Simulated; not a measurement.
# The cost of calculations on C3H6FN

C3H6FN (SMILES CC(F)C=N) has 11 atoms, and is taken here as neutral and with spin multiplicity 1. A run at the CCSD(T)/def2-TZVPP level (239 basis functions) took 2.6 min, on 4 threads of an Arm Neoverse V1. Every run below took under five minutes.

Neighbour distances include: C–F 1.38 Å, C–N 1.26 Å, C–C 1.50 to 1.51 Å, N–H 1.02 Å. Single points, computed with an electronic-structure code. Each one ran with 4 threads of an Arm Neoverse V1.

| Method | Basis | Energy (hartree) | Correlation energy (hartree) | HOMO–LUMO gap (eV) | Dipole (D) | Wall time | Notes |
| --- | --- | --- | --- | --- | --- | --- | --- |
| PBE-D4 | def2-TZVPP (239 functions) | −272.30198 | – | 4.77 | 2.72 | 2.3 s | also forces |
| r²SCAN-D4 | def2-TZVPP (239 functions) | −272.47201 | – | 5.32 | 2.81 | 4.6 s | also forces |
| B3LYP-D4 | def2-TZVPP (239 functions) | −272.63339 | – | 6.94 | 2.83 | 3.8 s | also forces |
| PBE0-D4 | def2-TZVPP (239 functions) | −272.31726 | – | 7.44 | – | 2.4 s |  |
| ωB97X-V | def2-TZVPP (239 functions) | −272.53107 | – | 12.27 | – | 7.0 s |  |
| B2PLYP | def2-TZVPP (239 functions) | −272.41069 | – | – | – | 5.5 s | 5 frozen orbitals |
| MP2 | def2-QZVPP (465 functions) | −272.11252 | −1.02342 | – | – | 25 s | 5 frozen orbitals |
| CCSD(T) | def2-TZVPP (239 functions) | −272.10198 | −1.02505 | – | – | 2.6 min | 5 frozen orbitals |

With matching settings and hardware, r²SCAN-D4/def2-TZVPP took about 2.0 times as long as PBE-D4/def2-TZVPP, and B3LYP-D4/def2-TZVPP about 1.6 times. No ratio to PBE-D4/def2-TZVPP is drawn for the other higher levels, since the runs differ in settings.

The CCSD(T)/def2-TZVPP run was launched with `dft run in.yaml --threads 4 --pin off --events-out ev --progress --plain --max-ram 10444MiB`.

Times are wall-clock times, each measured once on a host shared with other jobs, which makes it rough. The program was a development build of December 2026, and later builds may differ in speed. Unless noted, its times include a search for a lower state from other starts. Results belong to these settings; their convergence is not shown here.
